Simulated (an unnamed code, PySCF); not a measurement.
# Timings for C4H8OSi: KT2, PBE0 and more

C4H8OSi (SMILES C#C[SiH2]OCC) has 14 atoms, and is taken here as neutral and with spin multiplicity 1. An NMR calculation at the PBE0/pcSseg-1 level (149 basis functions) took 15 s in PySCF, on 1 thread of an Arm Neoverse V1.

Neighbour distances include: Si–O 1.62 Å, Si–C 1.86 Å, C–O 1.40 Å, C–C 1.20 to 1.52 Å. NMR calculations with field gradients, computed with PySCF 2.14.0 (with in-house routines). Settings: density fitting. Hardware for each run: 1 thread of an Arm Neoverse V1.
- KT2 (MINI, 42 functions): 5.7 s; mean C shielding 169.7 ppm, mean H shielding 27.89 ppm, HOMO–LUMO gap 5.37 eV
- PBE0 (pcSseg-1, 149 functions): 15 s; mean C shielding 118.4 ppm, mean H shielding 28.72 ppm, HOMO–LUMO gap 7.82 eV

No cost ratio is given, since the runs differ in settings.

Neighbour distances include: Si–O 1.62 Å, Si–C 1.86 Å, C–O 1.40 Å, C–C 1.20 to 1.52 Å. Single point, run with the unnamed code. Settings: def2-SVP (128 functions); no search from other starts. r²SCAN-D4 result: energy −521.48773 hartree.

The r²SCAN-D4/def2-SVP run was launched with `dft run input.yaml --threads 2 --pin off --max-ram 4350MiB --events-out events.jsonl --progress --plain --runs-dir runs`.

Each time is the wall time of a single run on a shared host, where other jobs can slow it. The unnamed code was a development build of December 2026. The results hold for the settings shown, and need not be converged.
